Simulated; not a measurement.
# Timings for C6H6O3: r²SCAN, CCSD(T) and more

C6H6O3 (SMILES O=CC1C(=O)CCC1=O) has 15 atoms, and is taken here as neutral and with spin multiplicity 1. A run at the CCSD(T)/def2-SVP level (156 basis functions) finished in 68 s, on 4 threads of an Arm Neoverse V1.

Neighbour distances: C–O 1.21 to 1.22 Å, C–C 1.53 to 1.55 Å, C–H 1.10 to 1.13 Å. Single points, computed with an electronic-structure code. Each run used 4 threads of an Arm Neoverse V1.
- MP2 (def2-TZVPP, 363 functions; 9 frozen orbitals): 14 s; energy −457.08553 hartree, correlation energy −1.63943 hartree
- CCSD(T) (def2-SVP, 156 functions; 9 frozen orbitals): 68 s; energy −456.34441 hartree, correlation energy −1.42741 hartree

No cost ratio is given, since the runs differ in settings.

Another geometry was used too. Neighbour distances: C–O 1.19 Å, C–C 1.51 to 1.53 Å, C–H 1.09 to 1.11 Å. Single point, computed with an electronic-structure code. Settings: def2-SVP (156 functions); no search from other starts. r²SCAN-D4 took 2.4 s on 4 threads of an Arm Neoverse V1. Result: energy −457.31196 hartree.

The CCSD(T)/def2-SVP run was launched with `dft run input.yaml --threads 4 --pin off --max-ram 7830MiB --events-out events.jsonl --progress --plain --runs-dir runs`.

Each time is the wall time of a single run on a host shared with other jobs, which makes it rough. The times of the program are those of a development build of December 2026. Unless noted, its times include a search for a lower state from other starts. Results belong to these settings; their convergence is not shown here.
